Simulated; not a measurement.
# Timings for PbCNH6Br3: PBE, HSE06 and more

The system is a crystal of composition PbCNH6Br3. A run at the HSE06 level (12 atoms, 4×4×4 k mesh) needed 2.1 min, on one NVIDIA H100 GPU and 2 threads of an AMD EPYC 7R13 (Zen 3).

Cell: 12 atoms, space group Pm, edges of 5.934, 5.873 and 5.988 Å, angles of 90°, 88° and 90°, 17.38 Å³ per atom. Single points with forces, stress and bands on a path, computed with an electronic-structure code. Settings: a 4×4×4 k mesh; no spin polarisation. Hardware for each run: one NVIDIA H100 GPU and 2 threads of an AMD EPYC 7R13 (Zen 3).
- PBE (plane waves to 420 eV with PAW): 21 s; gap 2.00 eV, pressure 1.8 GPa, largest force 0.339 eV/Å
- r²SCAN (plane waves to 500 eV with PAW): 39 s; gap 2.36 eV, pressure 0.5 GPa, largest force 0.050 eV/Å
- HSE06 (plane waves to 420 eV with PAW): 2.1 min; gap 2.62 eV, pressure 0.7 GPa, largest force 0.268 eV/Å
- PBE0 (plane waves to 420 eV with PAW): 3.0 min; gap 3.25 eV, pressure 0.7 GPa, largest force 0.269 eV/Å

No ratio to PBE is drawn for r²SCAN, HSE06 or PBE0, since the runs differ in settings. From PBE to HSE06 the gap goes from 2.00 to 2.62 eV.

Starting cell: 12 atoms, space group Pm, edges of 5.944, 5.879 and 6.044 Å, angles of 90°, 88.9° and 90°, 17.60 Å³ per atom. Relaxation of cell and atoms, run with an electronic-structure code. Settings: plane waves to 500 eV with PAW; a 4×4×4 k mesh; no spin polarisation. r²SCAN+rVV10 took 70 s on one NVIDIA H100 GPU and 2 threads of an AMD EPYC 7R13 (Zen 3). Result: relaxed volume 17.38 Å³/atom, gap 2.34 eV.

Each time is the wall time of a single run on a host shared with other jobs, which makes it rough. Other jobs may have used the GPU too. The program was a development build of December 2026, and later builds may differ in speed. Gaps are read on the k mesh, which can miss the band edges. Results belong to these settings; their convergence is not shown here.
